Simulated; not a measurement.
# The cost of calculations on C4H13NO

C4H13NO has 19 atoms, and is taken here with a charge of −1 and with spin multiplicity 2. A run at the PBE0-D4/def2-TZVPD level (342 basis functions) finished in 30 s, on 4 threads of an Arm Neoverse V2.

Neighbour distances: C–N 1.48 to 1.51 Å, O–H 0.96 Å, C–H 1.10 to 1.14 Å. No bond of normal length joins C4H12N and HO, which come within 1.73 Å. Single points, computed with an electronic-structure code. Settings: def2-TZVPD (342 functions); unrestricted; no search from other starts. Hardware for each run: 4 threads of an Arm Neoverse V2.
- PBE-D4 (started from an earlier run): 19 s; energy −289.86986 hartree
- HF (started from an earlier run): 9.5 s; energy −288.29790 hartree
- PBE0-D4: 30 s; energy −289.89172 hartree

No ratio to PBE-D4 is drawn for PBE0-D4, since the runs differ in settings. The highest filled level lies above zero in at least one run, where the extra charge is then held only by the finite basis.

The PBE0-D4 run was launched with `dft run in.yaml --threads 4 --pin off --events-out ev --progress --plain --max-ram 4787MiB`.

Each time is the wall time of a single run on a shared host, where other jobs can slow it. The times of the program are those of a development build of December 2026. The results hold for the settings shown, and need not be converged.
